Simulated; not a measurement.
# Timings for CH3AlS: PBE, CCSD(T) and more

CH3AlS has 6 atoms, and is taken here as neutral and with spin multiplicity 1. A run at the CCSD(T)/def2-TZVPP level (157 basis functions) took 15 s, on 2 threads of an Arm Neoverse V2. Every run below took under a minute.

Neighbour distances: Al–S 2.23 Å, C–S 1.82 Å, C–H 1.09 to 1.10 Å. Single points, computed with an electronic-structure code. Settings: def2-TZVPP (157 functions). Each one ran with 2 threads of an Arm Neoverse V2.
- PBE-D4: 1.6 s; energy −680.22223 hartree
- r²SCAN-D4: 3.6 s; energy −680.49546 hartree
- B3LYP-D4: 2.2 s; energy −680.63168 hartree
- PBE0-D4: 2.2 s; energy −680.28097 hartree, HOMO–LUMO gap 4.61 eV
- ωB97M-V: 7.0 s; energy −680.52117 hartree
- CCSD(T) (11 frozen orbitals): 15 s; energy −679.58005 hartree, correlation energy −0.46877 hartree

On like hardware and at like settings, r²SCAN-D4 took about 2.2 times as long as PBE-D4, ωB97M-V about 4.4 times and CCSD(T) about 9.0 times.

The CCSD(T) run was launched with `dft run in.yaml --threads 2 --pin off --events-out ev --progress --plain --max-ram 4352MiB`.

Times are wall-clock times, each measured once on a host shared with other jobs, which makes it rough. The program was a development build of December 2026, and later builds may differ in speed. Unless noted, its times include a search for a lower state from other starts. The results hold for the settings shown, and need not be converged.
